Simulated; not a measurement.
# What r²SCAN and CCSD(T) cost for C4H4N2OS2

C4H4N2OS2 (SMILES OC=C(S)c1ncns1) has 13 atoms, and is taken here as neutral and with spin multiplicity 1. A run at the CCSD(T)/def2-SVP level (154 basis functions) finished in 2.7 min, on 2 threads of an Intel Xeon at 2.5 GHz (Skylake/Cascade Lake). Every run below took under five minutes.

Neighbour distances include: N–S 1.67 Å, C–S 1.73 to 1.77 Å, C–O 1.30 Å, C–N 1.30 to 1.36 Å. Single points, run with an electronic-structure code. Each one ran with 2 threads of an Intel Xeon at 2.5 GHz (Skylake/Cascade Lake).
- MP2 (def2-TZVPP, 357 functions; 17 frozen orbitals): 77 s; energy −1134.35889 hartree, correlation energy −1.61108 hartree
- CCSD(T) (def2-SVP, 154 functions; 17 frozen orbitals): 2.7 min; energy −1133.46199 hartree, correlation energy −1.38818 hartree

No cost ratio is given, since the runs differ in settings.

Another geometry was used too. Neighbour distances include: N–S 1.63 Å, C–S 1.75 to 1.77 Å, C–O 1.36 Å, C–N 1.30 to 1.34 Å. Single point, computed with an electronic-structure code. Settings: def2-SVP (154 functions); no search from other starts. r²SCAN-D4 took 6.3 s on 2 threads of an Intel Xeon at 2.5 GHz (Skylake/Cascade Lake). Result: energy −1135.18190 hartree, HOMO–LUMO gap 3.06 eV.

The CCSD(T)/def2-SVP run was launched with `dft run input.yaml --threads 2 --pin off --max-ram 5220MiB --events-out events.jsonl --progress --plain --runs-dir runs`.

Each time is the wall time of a single run on a host shared with other jobs, which makes it rough. The program was a development build of December 2026, and later builds may differ in speed. Unless noted, its times include a search for a lower state from other starts. Results belong to these settings; their convergence is not shown here.
